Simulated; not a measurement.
# How long does r²SCAN take for GeSi2HF2?

GeSi2HF2 (SMILES [F][Ge+]=[Si](F)[SiH]) has 6 atoms, and is taken here with a charge of +1 and with spin multiplicity 1. A run at the r²SCAN-D4/def2-SVP level (101 basis functions) needed 7.2 s, on 1 thread of an Intel Xeon at 2.5 GHz (Skylake/Cascade Lake). Every run below took under ten seconds.

Neighbour distances include: Ge–Si 2.60 Å, Ge–F 1.79 Å, Si–Si 2.35 Å, Si–F 1.74 Å. Single points, run with an electronic-structure code. Hardware for each run: 1 thread of an Intel Xeon at 2.5 GHz (Skylake/Cascade Lake).

| Method | Basis | Energy (hartree) | HOMO–LUMO gap (eV) | Wall time | Notes |
| --- | --- | --- | --- | --- | --- |
| r²SCAN-D4 | def2-SVP (101 functions) | −2855.22806 | 1.54 | 7.2 s | no search from other starts |
| HF | STO-3G (47 functions) | −2819.34618 | – | 2.2 s |  |

No cost ratio is given, since the runs differ in settings. A busy host probably lengthened the run of HF/STO-3G.

The r²SCAN-D4/def2-SVP run was launched with `dft run input.yaml --threads 1 --pin off --max-ram 2610MiB --events-out events.jsonl --progress --plain --runs-dir runs`.

Times are wall-clock times, each measured once on a host shared with other jobs, which makes it rough. The times of the program are those of a development build of December 2026. Unless noted, its times include a search for a lower state from other starts. Results belong to these settings; their convergence is not shown here.
